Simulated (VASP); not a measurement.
# How long does r²SCAN take for UO?

The system is a periodic cell of composition UO. A run at the r²SCAN level (2 atoms, 12×12×12 k mesh) took 28 min in VASP, with 1 MPI rank on an Intel Xeon Platinum 8375C (Ice Lake).

Cell: 2 atoms, edges of 3.662, 3.662 and 3.680 Å, angles of 59.8°, 59.8° and 60.3°, 17.44 Å³ per atom. Single point with forces, stress, populations and fields on a grid, computed with VASP 6.6.1. Settings: plane waves to 600 eV with PAW (O, U); a 10×10×10 k mesh; spin-polarised. LDA took 2.4 min with 1 MPI rank on an Intel Xeon Platinum 8488C (Sapphire Rapids). Result: no gap, pressure 0.3 GPa, net moment 2.71 μB.

Another cell: 2 atoms, space group F-43m, edges of 3.877 Å, angles of 60°, 20.60 Å³ per atom. Single point with populations, run with VASP 6.6.1. Settings: plane waves to 800 eV with PAW (O, U); a 12×12×12 k mesh; spin-polarised. r²SCAN took 28 min with 1 MPI rank on an Intel Xeon Platinum 8375C (Ice Lake). Result: no gap, pressure −2.7 GPa, net moment 3.83 μB.

The time of r²SCAN includes a first step with PBE, which took 3.2 min.

Each step of the r²SCAN run was launched with `mpirun -np 1 vasp_std > vasp.out`.

Each time is the wall time of a single run on a shared host, where other jobs can slow it. Some runs may not have reached the lowest state. Results belong to these settings; their convergence is not shown here.
